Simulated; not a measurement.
# How long does CCSD(T) take for C7H14?

C7H14 (SMILES CC(C)=CC(C)C) has 21 atoms, and is taken here as neutral and with spin multiplicity 1. A run at the CCSD(T)/def2-TZVPP level (413 basis functions) needed 25 s, on one NVIDIA H100 GPU and 2 threads of an AMD EPYC 7R13 (Zen 3). Every run below took under a minute.

Neighbour distances: C–C 1.33 to 1.53 Å, C–H 1.09 to 1.10 Å. Single points, run with an electronic-structure code. Each one ran with one NVIDIA H100 GPU and 2 threads of an AMD EPYC 7R13 (Zen 3).

| Method | Basis | Energy (hartree) | Correlation energy (hartree) | HOMO–LUMO gap (eV) | Dipole (D) | Wall time | Notes |
| --- | --- | --- | --- | --- | --- | --- | --- |
| BLYP-D4 | def2-TZVPP (413 functions) | −275.13473 | – | 5.30 | – | 9.5 s |  |
| revPBE-D4 | def2-TZVPP (413 functions) | −275.23022 | – | 5.33 | – | 9.0 s |  |
| B97M-V | def2-TZVPP (413 functions) | −275.27971 | – | 5.81 | – | 8.5 s |  |
| r²SCAN-D4 | def2-TZVPP (413 functions) | −275.09420 | – | 5.74 | 0.39 | 11 s | also forces |
| HSE06-D4 | def2-TZVPP (413 functions) | −274.91697 | – | 6.64 | – | 9.1 s |  |
| PBE0-D4 | def2-TZVPP (413 functions) | −274.93574 | – | 7.42 | – | 8.5 s |  |
| ωB97X-V | def2-TZVPP (413 functions) | −275.19093 | – | 11.89 | – | 15 s |  |
| PBE-QIDH | def2-TZVPP (413 functions) | −274.88652 | – | – | – | 15 s | 7 frozen orbitals |
| MP2 | def2-QZVPP (819 functions) | −274.61630 | −1.28581 | – | – | 19 s | 7 frozen orbitals |
| RPA@PBE | def2-TZVPP (413 functions) | −275.28728 | −2.03438 | – | – | 11 s | 7 frozen orbitals |
| CCSD(T) | def2-TZVPP (413 functions) | −274.65377 | −1.33601 | – | – | 25 s | 7 frozen orbitals |

No ratio to BLYP-D4/def2-TZVPP is drawn for the higher levels, because of different settings or a GPU on a shared host. A busy host probably lengthened several of these runs.

The CCSD(T)/def2-TZVPP run was launched with `dft run in.yaml --threads 2 --pin off --events-out ev --progress --plain --max-ram 32768MiB --backend cuda --devices 0, --max-vram 18GiB`.

Times are wall-clock times, each measured once on a shared host, where other jobs can slow it. Other jobs may have used the GPU too. The times of the program are those of a development build of December 2026. Unless noted, its times include a search for a lower state from other starts. The results hold for the settings shown, and need not be converged.
